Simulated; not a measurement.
# What PBE and RPA@PBE cost for HfAg12

HfAg12 has 13 atoms, and is taken here as neutral and with spin multiplicity 1. A run at the RPA@PBE/def2-TZVP level (520 basis functions) finished in 16 s, on one NVIDIA H100 GPU and 2 threads of an AMD EPYC 7R13 (Zen 3), building on an earlier run. Every run below took under a minute.

Neighbour distances: Hf–Ag 2.78 to 2.89 Å, Ag–Ag 2.72 to 3.10 Å. Single points, run with an electronic-structure code. Settings: def2-TZVP (520 functions); no search from other starts; core potential; started from an earlier run. Hardware for each run: one NVIDIA H100 GPU and 2 threads of an AMD EPYC 7R13 (Zen 3).

| Method | Energy (hartree) | Correlation energy (hartree) | HOMO–LUMO gap (eV) | Dipole (D) | Wall time | Notes |
| --- | --- | --- | --- | --- | --- | --- |
| PBE-D4 | −1812.72510 | – | 0.64 | 0.20 | 8.5 s | density fitting; also forces |
| r²SCAN-D4 | −1813.12835 | – | 0.75 | – | 13 s | density fitting |
| HSE06-D4 | −1812.38729 | – | 1.07 | – | 13 s | density fitting |
| PBE0-D4 | −1812.39854 | – | 1.75 | – | 11 s | density fitting |
| MP2 | −1807.66406 | −6.63817 | – | – | 17 s | no frozen orbitals |
| RPA@PBE | −1809.04119 | −8.32587 | – | – | 16 s | no frozen orbitals |

No ratio to PBE-D4 is drawn for the higher levels, since the runs differ in settings.

The RPA@PBE run was launched with `dft run in.yaml --threads 2 --pin off --events-out ev --progress --plain --max-ram 32768MiB --backend cuda --devices 0, --max-vram 18GiB`.

Each time is the wall time of a single run on a host shared with other jobs, which makes it rough. Other jobs may have used the GPU too. The times of the program are those of a development build of December 2026. The results hold for the settings shown, and need not be converged.
